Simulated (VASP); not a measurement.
# What PBE and r²SCAN cost for HoTl3

The system is a crystal of composition HoTl3. A run at the r²SCAN+U level (4 atoms, 6×6×6 k mesh) finished in 26 min in VASP, with 1 MPI rank on an Intel Xeon.

Cell: 4 atoms, space group Pm-3m, edges of 4.666 Å, angles of 90°, 25.40 Å³ per atom. Single points with populations, run with VASP 6.6.1. Settings: a 6×6×6 k mesh; spin-polarised.
- PBE+U (plane waves to 600 eV with PAW (Ho, Tl_d); U = 6 eV on Ho): 14 min with 1 MPI rank on an Intel Xeon Platinum 8375C (Ice Lake); no gap, pressure 4.1 GPa, net moment 4.08 μB
- r²SCAN+U (plane waves to 800 eV with PAW (Ho, Tl_d); U = 1.7 eV on Ho; total moment held): 26 min with 1 MPI rank on an Intel Xeon; pressure 5.0 GPa, net moment 6.34 μB

No cost ratio is given, since the runs differ in hardware and settings. The time of r²SCAN+U includes a first step with PBE, which took 12 min.

Each step of the r²SCAN+U run was launched with `mpirun -np 1 vasp_std > vasp.out`.

Times are wall-clock times, each measured once on a shared host, where other jobs can slow it. Some runs may not have reached the lowest state. Results belong to these settings; their convergence is not shown here.
